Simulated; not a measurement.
Timings for NbIn2Se3: PBE and r²SCAN

The system is a crystal of composition NbIn2Se3. A run at the r²SCAN level (6 atoms, 12×12×4 k mesh) took 62 s, on 1 thread of an AMD EPYC 7R43 (Zen 3).

Cell: 6 atoms, space group P-3m1, edges of 3.652, 3.652 and 13.734 Å, angles of 90°, 90° and 120°, 26.44 Å³ per atom. Single points with forces and stress, computed with an electronic-structure code. Settings: a 12×12×4 k mesh; no spin polarisation. Hardware for each run: 1 thread of an AMD EPYC 7R43 (Zen 3).

Method  Basis        Gap (eV)  Pressure (GPa)  Largest force (eV/Å)  Wall time  Notes
PBE     PAW, 420 eV  none      0.0             0.002                 2.8 min    also bands on a path, DOS, Bader charges, populations and fields on a grid
r²SCAN  PAW, 500 eV  none      −0.8            0.239                 62 s

No cost ratio is given, since the runs differ in settings.

The r²SCAN run was launched with:
    dft run input.yaml --threads 1 --pin off --max-ram 2560MiB --backend cpu --events-out ev --progress --plain --runs-dir out

Each time is the wall time of a single run on a host shared with other jobs, which makes it rough. The program was a development build of December 2026, and later builds may differ in speed. Results belong to these settings; their convergence is not shown here.
